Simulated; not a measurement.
The cost of calculations on Rb2H3

Rb2H3 has 5 atoms, and is taken here as neutral and with spin multiplicity 4, which need not be its ground state. A run at the CCSD(T)/def2-TZVPP level (122 basis functions) needed 21 s, on 4 threads of an Arm Neoverse V1, building on an earlier run.

Neighbour distances: H–H 0.74 Å. No bond of normal length joins Rb, Rb, H2 and H, which come within 2.40 Å. Single points, run with an electronic-structure code. Settings: unrestricted; no search from other starts; core potential; started from an earlier run. Each one ran with 4 threads of an Arm Neoverse V1.

Method      Basis                       Energy (hartree)  Correlation energy (hartree)  Wall time  Notes
BLYP-D4     def2-TZVP (84 functions)    −49.78753         –                             1.4 s
PBE-D4      def2-TZVP (84 functions)    −49.84065         –                             1.4 s
r²SCAN-D4   def2-TZVP (84 functions)    −49.86766         –                             2.7 s
r²SCAN0-D4  def2-TZVP (84 functions)    −49.84061         –                             2.8 s
r²SCANh-D4  def2-TZVP (84 functions)    −49.85691         –                             2.8 s
ωB97M-V     def2-TZVP (84 functions)    −49.69559         –                             16 s
B2PLYP      def2-TZVP (84 functions)    −49.66610         –                             1.4 s      no frozen orbitals
MP2         def2-TZVP (84 functions)    −49.40211         −0.16780                      0.35 s     no frozen orbitals
RPA@PBE     def2-TZVP (84 functions)    −49.55376         −0.32606                      1.6 s      no frozen orbitals
CCSD(T)     def2-TZVPP (122 functions)  −49.49317         −0.25842                      21 s       no frozen orbitals

No ratio to PBE-D4/def2-TZVP is drawn for the higher levels, because of different settings or a start from an earlier run.

The CCSD(T)/def2-TZVPP run was launched with:
    dft run in.yaml --threads 4 --pin off --events-out ev --progress --plain --max-ram 3916MiB

Each time is the wall time of a single run on a host shared with other jobs, which makes it rough. The program was a development build of December 2026, and later builds may differ in speed. The results hold for the settings shown, and need not be converged.
